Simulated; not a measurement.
Timings for CH5AlOTe: LDA, CCSD(T) and more

CH5AlOTe has 9 atoms, and is taken here as neutral and with spin multiplicity 1. A run at the CCSD(T)/def2-TZVPP level (224 basis functions) finished in 2.0 min, on 4 threads of an Arm Neoverse V2.

Neighbour distances include: Al–Te 2.98 Å, C–Te 2.19 Å, Al–O 1.70 Å, Al–C 1.95 Å. Single points, run with an electronic-structure code. Settings: core potential. Each one ran with 4 threads of an Arm Neoverse V2.

Method      Basis                       Energy (hartree)  Correlation energy (hartree)  HOMO–LUMO gap (eV)  Dipole (D)  Wall time  Notes
LDA         def2-TZVPP (224 functions)  −624.52818        –                             3.54                –           1.1 s
revPBE-D4   def2-TZVPP (224 functions)  −626.87295        –                             3.60                –           1.7 s
B97M-V      def2-TZVPP (224 functions)  −626.81281        –                             –                   –           7.0 s
r²SCAN-D4   def2-TZVPP (224 functions)  −626.91943        –                             4.02                2.38        4.0 s      also forces
HSE06-D4    def2-TZVPP (224 functions)  −626.65663        –                             4.65                –           2.8 s
PBE0-D4     def2-TZVPP (224 functions)  −626.67079        –                             5.40                –           2.5 s
r²SCANh-D4  def2-TZVPP (224 functions)  −626.89974        –                             4.69                –           4.2 s
PBE-QIDH    def2-TZVPP (224 functions)  −626.40009        –                             –                   –           4.8 s      11 frozen orbitals
MP2         def2-QZVPP (416 functions)  −625.85064        −1.16763                      –                   –           15 s       11 frozen orbitals
RPA@PBE     def2-TZVPP (224 functions)  −626.04464        −1.42685                      –                   –           6.0 s      11 frozen orbitals
CCSD(T)     def2-TZVPP (224 functions)  −625.67090        −1.00282                      –                   –           2.0 min    11 frozen orbitals

With matching settings and hardware, PBE-QIDH/def2-TZVPP took about 4.3 times as long as LDA/def2-TZVPP, RPA@PBE/def2-TZVPP about 5.5 times and CCSD(T)/def2-TZVPP about 110 times. No ratio to LDA/def2-TZVPP is drawn for r²SCAN-D4/def2-TZVPP or MP2/def2-QZVPP, since the runs differ in settings.

The CCSD(T)/def2-TZVPP run was launched with:
    dft run in.yaml --threads 4 --pin off --events-out ev --progress --plain --max-ram 10444MiB

Times are wall-clock times, each measured once on a shared host, where other jobs can slow it. The times of the program are those of a development build of December 2026. Unless noted, its times include a search for a lower state from other starts. The results hold for the settings shown, and need not be converged.
